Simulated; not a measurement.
# Si2H2O2F: results and run times by method

Si2H2O2F has 7 atoms, and is taken here with a charge of +1 and with spin multiplicity 1. A run at the MP2/def2-TZVPP level (205 basis functions) needed 12 s, on 1 thread of an Arm Neoverse N1. Every run below took under a minute.

Neighbour distances: Si–Si 2.40 Å, Si–F 1.58 Å, Si–O 1.62 to 1.76 Å, Si–H 1.46 to 1.47 Å. Single points, run with an electronic-structure code. Hardware for each run: 1 thread of an Arm Neoverse N1.
- PBE0 (def2-TZVPD, 224 functions; also forces): 25 s; energy −830.00360 hartree, HOMO–LUMO gap 7.82 eV
- MP2 (def2-TZVPP, 205 functions; 13 frozen orbitals): 12 s; energy −829.17240 hartree, correlation energy −0.91635 hartree
- CCSD(T) (def2-SVP, 88 functions; 13 frozen orbitals): 12 s; energy −828.45007 hartree, correlation energy −0.75225 hartree

No ratio to PBE0/def2-TZVPD is drawn for MP2/def2-TZVPP or CCSD(T)/def2-SVP, since the runs differ in settings.

Another geometry was used too. Neighbour distances: Si–Si 2.44 Å, Si–F 1.57 Å, Si–O 1.60 to 1.76 Å, Si–H 1.42 to 1.43 Å. Single point, run with an electronic-structure code. Settings: def2-SVP (88 functions); no search from other starts. r²SCAN-D4 took 4.8 s on 1 thread of an Arm Neoverse N1. Result: energy −829.79215 hartree, HOMO–LUMO gap 5.45 eV.

The MP2/def2-TZVPP run was launched with `dft run input.yaml --threads 1 --pin off --max-ram 2610MiB --events-out events.jsonl --progress --plain --runs-dir runs`.

Times are wall-clock times, each measured once on a shared host, where other jobs can slow it. The times of the program are those of a development build of December 2026. Unless noted, its times include a search for a lower state from other starts. The results hold for the settings shown, and need not be converged.
